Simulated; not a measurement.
# The cost of calculations on SnBr3Cl

SnBr3Cl (SMILES [Cl][Sn]([Br])([Br])[Br]) has 5 atoms, and is taken here as neutral and with spin multiplicity 1. A run at the CCSD(T)/def2-SVP level (140 basis functions) took 43 s, on 4 threads of an AMD EPYC 7R43 (Zen 3). Every run below took under a minute.

Neighbour distances: Sn–Br 2.44 Å, Sn–Cl 2.30 Å. Single points, run with an electronic-structure code. Settings: core potential. Hardware for each run: 4 threads of an AMD EPYC 7R43 (Zen 3).

| Method | Basis | Energy (hartree) | Correlation energy (hartree) | HOMO–LUMO gap (eV) | Dipole (D) | Wall time | Notes |
| --- | --- | --- | --- | --- | --- | --- | --- |
| LDA | def2-TZVPP (236 functions) | −8384.69175 | – | 3.32 | – | 4.2 s |  |
| revPBE-D4 | def2-TZVPP (236 functions) | −8396.48820 | – | 3.52 | – | 3.8 s |  |
| B97M-V | def2-TZVPP (236 functions) | −8395.67433 | – | 4.19 | – | 17 s |  |
| r²SCAN-D4 | def2-TZVPP (236 functions) | −8397.19114 | – | 3.95 | 0.44 | 11 s | also forces |
| HSE06-D4 | def2-TZVPP (236 functions) | −8396.15595 | – | 4.83 | – | 13 s |  |
| LC-ωPBE | def2-TZVPP (236 functions) | −8396.01360 | – | 10.45 | – | 6.0 s |  |
| PBE0-D4 | def2-TZVPP (236 functions) | −8396.15143 | – | 5.59 | – | 12 s |  |
| B2PLYP | def2-TZVPP (236 functions) | −8395.69095 | – | – | – | 17 s | 36 frozen orbitals |
| MP2 | def2-TZVPP (236 functions) | −8391.63174 | −1.31204 | – | – | 13 s | 36 frozen orbitals |
| RPA@PBE | def2-TZVPP (236 functions) | −8392.15932 | −1.92130 | – | – | 12 s | 36 frozen orbitals |
| CCSD(T) | def2-SVP (140 functions) | −8390.15501 | −0.95524 | – | – | 43 s | 36 frozen orbitals |

On like hardware and at like settings, B2PLYP/def2-TZVPP took about 4.1 times as long as LDA/def2-TZVPP, MP2/def2-TZVPP about 3.0 times and RPA@PBE/def2-TZVPP about 2.7 times. No ratio to LDA/def2-TZVPP is drawn for r²SCAN-D4/def2-TZVPP or CCSD(T)/def2-SVP, since the runs differ in settings.

The CCSD(T)/def2-SVP run was launched with `dft run in.yaml --threads 4 --pin off --events-out ev --progress --plain --max-ram 11315MiB`.

Times are wall-clock times, each measured once on a host shared with other jobs, which makes it rough. The times of the program are those of a development build of December 2026. Unless noted, its times include a search for a lower state from other starts. Results belong to these settings; their convergence is not shown here.
